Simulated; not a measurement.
# The cost of calculations on C6H6BCl

C6H6BCl (SMILES C=CC1=CBC=C1Cl) has 14 atoms, and is taken here as neutral and with spin multiplicity 1. A run at the r²SCAN-D4/def2-SVP level (146 basis functions) needed 5.7 s, on 2 threads of an Intel Xeon at 2.5 GHz (Skylake/Cascade Lake).

Neighbour distances include: C–Cl 1.71 Å, C–C 1.33 to 1.51 Å, B–C 1.56 Å, C–H 1.08 Å. Single points, computed with an electronic-structure code. Each one ran with 2 threads of an Intel Xeon at 2.5 GHz (Skylake/Cascade Lake).

| Method | Basis | Energy (hartree) | HOMO–LUMO gap (eV) | Wall time | Notes |
| --- | --- | --- | --- | --- | --- |
| r²SCAN-D4 | def2-SVP (146 functions) | −716.70077 | 1.75 | 5.7 s | no search from other starts |
| HF | STO-3G (50 functions) | −706.76379 | – | 1.0 s |  |

No ratio is drawn from the two times, since the runs differ in settings.

The r²SCAN-D4/def2-SVP run was launched with `dft run input.yaml --threads 2 --pin off --max-ram 5220MiB --events-out events.jsonl --progress --plain --runs-dir runs`.

Each time is the wall time of a single run on a host shared with other jobs, which makes it rough. The times of the program are those of a development build of December 2026. Unless noted, its times include a search for a lower state from other starts. Results belong to these settings; their convergence is not shown here.
